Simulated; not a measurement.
# B2SiH5OCl at 4 levels of theory: results, times and hardware

B2SiH5OCl (SMILES BOB([SiH3])Cl) has 10 atoms, and is taken here as neutral and with spin multiplicity 1. A run at the CCSD(T)/def2-SVP level (103 basis functions) needed 5.1 s, on 2 threads of an Intel Xeon 6975P-C (Granite Rapids).

Neighbour distances include: B–Cl 1.78 Å, B–Si 2.03 Å, B–O 1.33 to 1.34 Å, Si–H 1.50 Å. Single points, computed with an electronic-structure code. Each one ran with 2 threads of an Intel Xeon 6975P-C (Granite Rapids).
- PBE0 (def2-TZVPD, 248 functions; also forces): 7.8 s; energy −877.36101 hartree, HOMO–LUMO gap 6.99 eV, dipole 1.03 D
- MP2 (def2-TZVPP, 247 functions; 13 frozen orbitals): 4.2 s; energy −876.49904 hartree, correlation energy −0.74058 hartree
- CCSD(T) (def2-SVP, 103 functions; 13 frozen orbitals): 5.1 s; energy −876.00731 hartree, correlation energy −0.65291 hartree

No ratio to PBE0/def2-TZVPD is drawn for MP2/def2-TZVPP or CCSD(T)/def2-SVP, since the runs differ in settings.

Another geometry was used too. Neighbour distances include: B–Cl 1.78 Å, B–Si 1.99 Å, B–O 1.30 Å, Si–H 1.47 Å. Single point, run with an electronic-structure code. Settings: def2-SVP (103 functions); no search from other starts. r²SCAN-D4 took 1.3 s on 2 threads of an Intel Xeon 6975P-C (Granite Rapids). Result: energy −877.25752 hartree, HOMO–LUMO gap 5.54 eV.

The CCSD(T)/def2-SVP run was launched with `dft run input.yaml --threads 2 --pin off --max-ram 4350MiB --events-out events.jsonl --progress --plain --runs-dir runs`.

Times are wall-clock times, each measured once on a shared host, where other jobs can slow it. The times of the program are those of a development build of December 2026. Unless noted, its times include a search for a lower state from other starts. The results hold for the settings shown, and need not be converged.
